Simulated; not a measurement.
# Timings for C5H9NSe: r²SCAN, CCSD(T) and more

C5H9NSe (SMILES N#CCCCC[SeH]) has 16 atoms, and is taken here as neutral and with spin multiplicity 1. A run at the CCSD(T)/def2-SVP level (161 basis functions) took 59 s, on 4 threads of an Arm Neoverse V2. Every run below took under five minutes.

Neighbour distances include: C–Se 1.97 Å, C–N 1.16 Å, C–C 1.46 to 1.54 Å, Se–H 1.47 Å. Single points, run with an electronic-structure code. Hardware for each run: 4 threads of an Arm Neoverse V2.
- MP2 (def2-TZVPP, 360 functions; 15 frozen orbitals): 11 s; energy −2650.26515 hartree, correlation energy −1.30715 hartree
- CCSD(T) (def2-SVP, 161 functions; 15 frozen orbitals): 59 s; energy −2649.56745 hartree, correlation energy −1.18471 hartree

No ratio is drawn from the two times, since the runs differ in settings.

Another geometry was used too. Neighbour distances include: C–Se 1.98 Å, C–N 1.14 Å, C–C 1.44 to 1.53 Å, Se–H 1.45 Å. Single point, computed with an electronic-structure code. Settings: def2-SVP (161 functions); no search from other starts. r²SCAN-D4 took 2.4 s on 4 threads of an Arm Neoverse V2. Result: energy −2651.60124 hartree.

The CCSD(T)/def2-SVP run was launched with `dft run input.yaml --threads 4 --pin off --max-ram 7830MiB --events-out events.jsonl --progress --plain --runs-dir runs`.

Times are wall-clock times, each measured once on a shared host, where other jobs can slow it. The program was a development build of December 2026, and later builds may differ in speed. Unless noted, its times include a search for a lower state from other starts. The results hold for the settings shown, and need not be converged.
